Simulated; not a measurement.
The cost of calculations on C4H3BrFN

C4H3BrFN (SMILES Fc1c[nH]cc1Br) has 10 atoms, and is taken here as neutral and with spin multiplicity 1. A run at the CCSD(T)/def2-SVP level (131 basis functions) needed 42 s, on 2 threads of an Arm Neoverse V2.

Neighbour distances include: C–Br 1.88 Å, C–F 1.33 Å, C–N 1.37 to 1.38 Å, C–C 1.38 to 1.42 Å. Single points, computed with an electronic-structure code. Each one ran with 2 threads of an Arm Neoverse V2.

Method   Basis                       Energy (hartree)  Correlation energy (hartree)  Wall time  Notes
MP2      def2-TZVPP (276 functions)  −2880.95885       −1.35477                      12 s       15 frozen orbitals
CCSD(T)  def2-SVP (131 functions)    −2880.09060       −1.15813                      42 s       15 frozen orbitals

No cost ratio is given, since the runs differ in settings.

Another geometry was used too. Neighbour distances include: C–Br 1.88 Å, C–F 1.34 Å, C–N 1.36 Å, C–C 1.37 to 1.41 Å. Single point, computed with an electronic-structure code. Settings: def2-SVP (131 functions); no search from other starts. r²SCAN-D4 took 2.9 s on 2 threads of an Arm Neoverse V2. Result: energy −2882.24626 hartree, HOMO–LUMO gap 5.19 eV.

The CCSD(T)/def2-SVP run was launched with:
    dft run input.yaml --threads 2 --pin off --max-ram 5220MiB --events-out events.jsonl --progress --plain --runs-dir runs

Times are wall-clock times, each measured once on a host shared with other jobs, which makes it rough. The program was a development build of December 2026, and later builds may differ in speed. Unless noted, its times include a search for a lower state from other starts. The results hold for the settings shown, and need not be converged.
